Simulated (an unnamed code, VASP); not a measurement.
# How long does r²SCAN take for Si13C3?

The system is a periodic cell of composition Si13C3. A run at the r²SCAN level (64 atoms, 1×1×1 shifted k mesh) finished in 5.3 s in the unnamed code, on one NVIDIA H100 GPU and 4 threads of an AMD EPYC 7R13 (Zen 3).

Cell: 64 atoms, space group P1, edges of 10.191 Å, angles of 90°, 16.54 Å³ per atom. Single point with forces, populations and analysis of states, run with the unnamed code. Settings: plane waves to 500 eV with PAW; a 1×1×1 shifted k mesh; no spin polarisation; symmetry off. r²SCAN took 5.3 s on one NVIDIA H100 GPU and 4 threads of an AMD EPYC 7R13 (Zen 3). Result: gap 0.15 eV, largest force 0.379 eV/Å.

The cell is the same as above. Single point with forces and stress, computed with VASP 6.6.1. Settings: plane waves to 520 eV with PAW (C, Si); a 1×1×1 shifted k mesh; no spin polarisation; symmetry off; PBEsol. Result: no gap, pressure 0.2 GPa, largest force 0.382 eV/Å.

The r²SCAN run was launched with `dft run in.yaml --threads 4 --pin off --max-ram 42750MiB --runs-dir r --events-out ev --progress --plain --backend cuda --devices 0, --max-vram 37GiB`.

Each time is the wall time of a single run on a shared host, where other jobs can slow it. Other jobs may have used the GPU too. The times of the unnamed code are those of a development build of December 2026. Gaps are read on the k mesh, which can miss the band edges. The 1×1×1 mesh is coarse, and a denser one would cost more. The results hold for the settings shown, and need not be converged.
